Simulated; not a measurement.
# What PBE and CCSDT(Q) cost for TaN

TaN has 2 atoms, and is taken here with a charge of +1 and with spin multiplicity 6, which need not be its ground state. A run at the CCSDT(Q)/def2-SVP level (46 basis functions) took 31 s, on 1 thread of an Arm Neoverse V2. Every run below took under a minute.

Neighbour distances: Ta–N 1.82 Å. Single points, run with an electronic-structure code. Settings: core potential.

| Method | Basis | Energy (hartree) | Correlation energy (hartree) | Wall time | Hardware | Notes |
| --- | --- | --- | --- | --- | --- | --- |
| PBE | def2-SVP (46 functions) | −111.13275 | – | 9.0 s | 1 thread, Arm Neoverse V2 | unrestricted |
| revPBE | def2-SVP (46 functions) | −111.22301 | – | 7.5 s | 1 thread, Arm Neoverse V2 | unrestricted |
| r²SCAN | def2-SVP (46 functions) | −111.17104 | – | 17 s | 1 thread, Arm Neoverse V2 | unrestricted |
| HF | def2-SVP (46 functions) | −110.37702 | – | 0.99 s | 1 thread, Arm Neoverse V2 | unrestricted |
| B3LYP | def2-SVP (46 functions) | −111.18339 | – | 2.7 s | 1 thread, Arm Neoverse V2 | unrestricted |
| PBE0 | def2-SVP (46 functions) | −111.09708 | – | 2.8 s | 1 thread, Arm Neoverse V2 | unrestricted |
| ωB97M-V | def2-SVP (46 functions) | −111.06333 | – | 12 s | 1 thread, Arm Neoverse V2 | unrestricted |
| B2PLYP | def2-SVP (46 functions) | −110.92612 | – | 6.0 s | 1 thread, Arm Neoverse V2 | 5 frozen orbitals; unrestricted |
| MP2 | def2-SVP (46 functions) | −110.64275 | −0.27300 | 4.3 s | 1 thread, Arm Neoverse V2 | 1 frozen orbital; restricted open-shell |
| RPA@PBE | def2-SVP (46 functions) | −110.65600 | −0.30401 | 13 s | 1 thread, Arm Neoverse V2 | 5 frozen orbitals; unrestricted |
| CCSD(T) | def2-SVP (46 functions) | −110.67024 | −0.29322 | 18 s | 1 thread, Arm Neoverse V2 | 1 frozen orbital; unrestricted |
| CCSD(T) | def2-TZVPP (87 functions) | −110.67556 | −0.21496 | 24 s | 1 × NVIDIA H100 + 2 threads, AMD EPYC 7R13 (Zen 3) | 5 frozen orbitals; unrestricted |
| CCSDT | def2-SVP (46 functions) | −110.55032 | −0.17330 | 25 s | 1 thread, Arm Neoverse V2 | 5 frozen orbitals; unrestricted |
| CCSDT(Q) | def2-SVP (46 functions) | −110.55071 | −0.17369 | 31 s | 1 thread, Arm Neoverse V2 | 5 frozen orbitals; unrestricted |

No ratio to PBE/def2-SVP is drawn for the higher levels, because of different hardware or settings or searches for a lower state.

The CCSDT(Q)/def2-SVP run was launched with `dft run in.yaml --threads 1 --pin off --events-out ev --progress --plain --max-ram 2393MiB`.

Times are wall-clock times, each measured once on a shared host, where other jobs can slow it. Other jobs may have used the GPU too. The program was a development build of December 2026, and later builds may differ in speed. Unless noted, its times include a search for a lower state from other starts. The results hold for the settings shown, and need not be converged.
